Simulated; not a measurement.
GeH3OBr at 2 levels of theory: results, times and hardware

GeH3OBr (SMILES [OH][GeH2][Br]) has 6 atoms, and is taken here as neutral and with spin multiplicity 3, which need not be its ground state. A run at the PBE0/ANO-RCC-VTZP level (158 basis functions) took 2.0 min, on 2 threads of an AMD EPYC 9B45 (Zen 5). Every run below took under five minutes.

Neighbour distances: Ge–Br 2.31 Å, Ge–O 1.77 Å, Ge–H 1.53 Å, O–H 0.96 Å. Single point, computed with an electronic-structure code. Settings: ANO-RCC-VTZP (158 functions); unrestricted. PBE0 took 2.0 min on 2 threads of an AMD EPYC 9B45 (Zen 5). Result: energy −4781.43593 hartree.

Another geometry was used too. Neighbour distances: Ge–Br 2.50 Å, Ge–O 1.71 Å, Ge–H 1.49 to 1.53 Å, O–H 0.90 Å. The geometry need not be a minimum. Single point, computed with an electronic-structure code. Settings: aug-pcseg-2 (233 functions); unrestricted. ωB97 took 27 s on 2 threads of an AMD EPYC 9B45 (Zen 5). Result: energy −4728.45412 hartree.

The PBE0/ANO-RCC-VTZP run was launched with:
    dft run in.yaml --threads 2 --pin off --events-out ev --progress --plain --max-ram 4352MiB

Each time is the wall time of a single run on a host shared with other jobs, which makes it rough. The program was a development build of December 2026, and later builds may differ in speed. Unless noted, its times include a search for a lower state from other starts. The results hold for the settings shown, and need not be converged.
